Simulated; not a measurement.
# What PBE and CCSDT(Q) cost for H3Se

H3Se has 4 atoms, and is taken here with a charge of −1 and with spin multiplicity 1. A run at the CCSDT(Q)/aug-cc-pVDZ level (63 basis functions) finished in 15 s, on 1 thread of an Arm Neoverse V1. Every run below took under a minute.

Neighbour distances: Se–H 1.46 to 1.80 Å. Single points, computed with an electronic-structure code. Each run used 1 thread of an Arm Neoverse V1.

| Method | Basis | Energy (hartree) | Correlation energy (hartree) | HOMO–LUMO gap (eV) | Wall time | Notes |
| --- | --- | --- | --- | --- | --- | --- |
| LDA | aug-cc-pVDZ (63 functions) | −2399.81839 | – | – | 0.51 s |  |
| PBE | aug-cc-pVDZ (63 functions) | −2402.90871 | – | 2.15 | 0.78 s |  |
| r²SCAN | aug-cc-pVDZ (63 functions) | −2403.25564 | – | – | 2.0 s |  |
| HF | aug-cc-pVDZ (63 functions) | −2401.45811 | – | – | 1.1 s | unrestricted |
| B3LYP | aug-cc-pVDZ (63 functions) | −2403.31580 | – | – | 1.4 s |  |
| PBE0 | aug-cc-pVDZ (63 functions) | −2402.98089 | – | 3.37 | 1.4 s |  |
| ωB97M-V | aug-cc-pVDZ (63 functions) | −2403.11083 | – | 5.68 | 5.5 s |  |
| PBE-QIDH | aug-cc-pVDZ (63 functions) | −2402.60041 | – | – | 2.0 s | 14 frozen orbitals |
| MP2 | def2-SVP (47 functions) | −2401.33683 | −0.16104 | – | 0.30 s | 14 frozen orbitals |
| RPA@PBE | aug-cc-pVDZ (63 functions) | −2401.77297 | −0.33483 | – | 1.8 s | 14 frozen orbitals |
| MRCISD+Q(2,3) | 6-31G (35 functions) | −2401.18463 | – | – | 0.99 s | frozen core |
| CCSD(T) | aug-cc-pVDZ (63 functions) | −2401.67457 | −0.21646 | – | 1.1 s | 14 frozen orbitals |
| BCCD(T) | aug-cc-pVDZ (63 functions) | −2401.67456 | −0.21645 | – | 1.3 s | 14 frozen orbitals |
| CCSDT(Q) | aug-cc-pVDZ (63 functions) | −2401.67591 | −0.21779 | – | 15 s | 14 frozen orbitals |

On like hardware and at like settings, RPA@PBE/aug-cc-pVDZ took about 0.87 times as long as r²SCAN/aug-cc-pVDZ, CCSD(T)/aug-cc-pVDZ about 0.55 times and CCSDT(Q)/aug-cc-pVDZ about 7.2 times. A ratio under one can come from fewer iterations or a quieter host. No ratio to r²SCAN/aug-cc-pVDZ is drawn for MP2/def2-SVP or MRCISD+Q(2,3)/6-31G, since the runs differ in settings. The highest filled level lies above zero in at least one run, where the extra charge is then held only by the finite basis. CCSDT(Q)/aug-cc-pVDZ lies 1.34 millihartree below CCSD(T)/aug-cc-pVDZ.

The CCSDT(Q)/aug-cc-pVDZ run was launched with `dft run in.yaml --threads 1 --pin off --events-out ev --progress --plain --max-ram 2393MiB`.

Each time is the wall time of a single run on a shared host, where other jobs can slow it. The program was a development build of December 2026, and later builds may differ in speed. Unless noted, its times include a search for a lower state from other starts. Results belong to these settings; their convergence is not shown here.
